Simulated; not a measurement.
# How long does r²SCAN take for KLaS2?

The system is a crystal of composition KLaS2. A run at the r²SCAN level (4 atoms, 8×8×8 k mesh) took 11 s, on 2 threads of an Intel Xeon Platinum 8488C (Sapphire Rapids). Every run below took under a minute.

Cell: 4 atoms, space group R-3m, edges of 7.730 Å, angles of 32.2°, 29.18 Å³ per atom. Single points with forces, stress, bands on a path and fields on a grid, run with an electronic-structure code. Settings: an 8×8×8 k mesh; no spin polarisation. Each run used 2 threads of an Intel Xeon Platinum 8488C (Sapphire Rapids).
- PBE (plane waves to 420 eV with PAW): 4.1 s; gap 2.67 eV, pressure 0.2 GPa, largest force 0.061 eV/Å
- r²SCAN (plane waves to 500 eV with PAW): 11 s; gap 3.02 eV, pressure 0.0 GPa, largest force 0.001 eV/Å

No ratio is drawn from the two times, since the runs differ in settings.

The r²SCAN run was launched with `dft run input.yaml --threads 2 --pin off --max-ram 2211MiB --backend cpu --events-out ev --progress --plain --runs-dir out`.

Times are wall-clock times, each measured once on a shared host, where other jobs can slow it. The times of the program are those of a development build of December 2026. Gaps are read on the k mesh, which can miss the band edges. The results hold for the settings shown, and need not be converged.
